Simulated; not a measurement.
# How long does HSE06 take for CaAl35N35?

The system is a supercell of composition CaAl35N35. A run at the HSE06 level (71 atoms, 1×1×1 shifted k mesh) needed 97 s, on 8 threads of an Arm Neoverse V1, building on an earlier run.

Cell: 71 atoms, edges of 9.389, 9.389 and 10.035 Å, angles of 90°, 90° and 120°, 10.79 Å³ per atom. Single points with forces, run with an electronic-structure code. Settings: a 1×1×1 shifted k mesh; no spin polarisation. Each run used 8 threads of an Arm Neoverse V1.
- PBE (plane waves to 420 eV with PAW (an earlier set); started from an earlier run): 5.3 s; gap 2.99 eV, largest force 0.014 eV/Å
- r²SCAN (plane waves to 500 eV with PAW (an earlier set)): 13 s; gap 3.37 eV, largest force 0.190 eV/Å
- HSE06 (plane waves to 420 eV with PAW (an earlier set); started from an earlier run; also populations and analysis of states): 97 s; gap 3.97 eV, largest force 0.264 eV/Å

No ratio to PBE is drawn for r²SCAN or HSE06, since the runs differ in settings. From PBE to HSE06 the gap goes from 2.99 to 3.97 eV.

The HSE06 run was launched with `dft run input.yaml --threads 8 --pin off --max-ram 19783MiB --backend cpu --events-out ev --progress --plain --runs-dir out`.

Each time is the wall time of a single run on a host shared with other jobs, which makes it rough. The times of the program are those of a development build of December 2026. Gaps lie between the cell's highest filled and lowest empty level on the k mesh. The 1×1×1 mesh is coarse, and a denser one would cost more. Results belong to these settings; their convergence is not shown here.
